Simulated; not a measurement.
C3H9ISn at 11 levels of theory: results, times and hardware

C3H9ISn (SMILES [CH3][Sn]([CH3])([CH3])[I]) has 14 atoms, and is taken here as neutral and with spin multiplicity 1. A run at the CCSD(T)/def2-TZVPP level (319 basis functions) finished in 20 s, on one NVIDIA H100 GPU and 2 threads of an AMD EPYC 7R13 (Zen 3). Every run below took under a minute.

Neighbour distances: Sn–I 2.71 Å, Sn–C 2.14 Å, C–H 1.09 Å. Single points, run with an electronic-structure code. Settings: core potential. Each one ran with one NVIDIA H100 GPU and 2 threads of an AMD EPYC 7R13 (Zen 3).

Method      Basis                       Energy (hartree)  Correlation energy (hartree)  HOMO–LUMO gap (eV)  Dipole (D)  Wall time  Notes
LDA         def2-TZVPP (319 functions)  −629.93539        –                             4.55                –           6.0 s
BLYP-D4     def2-TZVPP (319 functions)  −631.68282        –                             4.56                –           5.5 s
B97M-V      def2-TZVPP (319 functions)  −631.83883        –                             5.34                –           7.0 s
r²SCAN-D4   def2-TZVPP (319 functions)  −631.97549        –                             5.22                3.26        8.5 s      also forces
HSE06-D4    def2-TZVPP (319 functions)  −631.71892        –                             5.89                –           6.5 s
PBE0-D4     def2-TZVPP (319 functions)  −631.73065        –                             6.65                –           7.0 s
r²SCANh-D4  def2-TZVPP (319 functions)  −631.95102        –                             5.92                –           6.0 s
B2PLYP      def2-TZVPP (319 functions)  −631.35585        –                             –                   –           4.9 s      11 frozen orbitals
MP2         def2-QZVPP (605 functions)  −630.75872        −1.78777                      –                   –           9.5 s      11 frozen orbitals
RPA@PBE     def2-TZVPP (319 functions)  −630.90716        −2.00215                      –                   –           9.5 s      11 frozen orbitals
CCSD(T)     def2-TZVPP (319 functions)  −630.37735        −1.41539                      –                   –           20 s       11 frozen orbitals

No ratio to LDA/def2-TZVPP is drawn for the higher levels, because of different settings or a GPU on a shared host.

The CCSD(T)/def2-TZVPP run was launched with:
    dft run in.yaml --threads 2 --pin off --events-out ev --progress --plain --max-ram 32768MiB --backend cuda --devices 0, --max-vram 18GiB

Times are wall-clock times, each measured once on a host shared with other jobs, which makes it rough. Other jobs may have used the GPU too. The times of the program are those of a development build of December 2026. Unless noted, its times include a search for a lower state from other starts. The results hold for the settings shown, and need not be converged.
